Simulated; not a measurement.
# Timings for Au13P2H6: PBE, PBE0 and more

Au13P2H6 has 21 atoms, and is taken here with a charge of +2 and with spin multiplicity 2. A run at the PBE0-D4/def2-TZVP level (630 basis functions) needed 20 s, on one NVIDIA H100 GPU and 2 threads of an AMD EPYC 7R13 (Zen 3). Every run below took under a minute.

Neighbour distances: Au–Au 2.66 to 3.20 Å, Au–P 2.31 Å, P–H 1.42 Å. Single points, run with an electronic-structure code. Settings: def2-TZVP (630 functions); unrestricted; no search from other starts; density fitting; core potential. Each run used one NVIDIA H100 GPU and 2 threads of an AMD EPYC 7R13 (Zen 3).
- PBE-D4 (started from an earlier run): 15 s; energy −2451.22734 hartree
- PBE0-D4: 20 s; energy −2450.64344 hartree
- r²SCANh-D4 (started from an earlier run): 17 s; energy −2451.35304 hartree

No ratio to PBE-D4 is drawn for PBE0-D4 or r²SCANh-D4, because of different settings or a start from an earlier run.

The PBE0-D4 run was launched with `dft run in.yaml --threads 2 --pin off --events-out ev --progress --plain --max-ram 32768MiB --backend cuda --devices 0, --max-vram 18GiB`.

Times are wall-clock times, each measured once on a host shared with other jobs, which makes it rough. Other jobs may have used the GPU too. The program was a development build of December 2026, and later builds may differ in speed. The results hold for the settings shown, and need not be converged.
